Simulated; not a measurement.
# How long does HSE06 take for GeSi53?

The system is a supercell of composition GeSi53 with a charge of +1 per cell. A run at the HSE06 level (54 atoms, 1×1×1 shifted k mesh) took 2.4 min, on 8 threads of an Intel Xeon Platinum 8259CL (Cascade Lake), building on an earlier run. Every run below took under five minutes.

Cell: 54 atoms, edges of 11.603 Å, angles of 60°, 20.46 Å³ per atom. Single points with forces, run with an electronic-structure code. Settings: spin-polarised; total moment held. Each one ran with 8 threads of an Intel Xeon Platinum 8259CL (Cascade Lake).
- r²SCAN (plane waves to 500 eV with PAW (an earlier set); 2×2×2 shifted mesh): 86 s; no gap, largest force 0.104 eV/Å, net moment 1.00 μB
- HSE06 (plane waves to 420 eV with PAW (an earlier set); 1×1×1 shifted mesh; started from an earlier run; also populations, field gradients and analysis of states): 2.4 min; largest force 0.203 eV/Å

No cost ratio is given, since the runs differ in settings. At one k point in this cell, the results of HSE06 may be off.

The HSE06 run was launched with `dft run input.yaml --threads 8 --pin off --max-ram 18841MiB --backend cpu --events-out ev --progress --plain --runs-dir out`.

Times are wall-clock times, each measured once on a shared host, where other jobs can slow it. The times of the program are those of a development build of December 2026. With spin, its times can include a search for a lower state. Results belong to these settings; their convergence is not shown here.
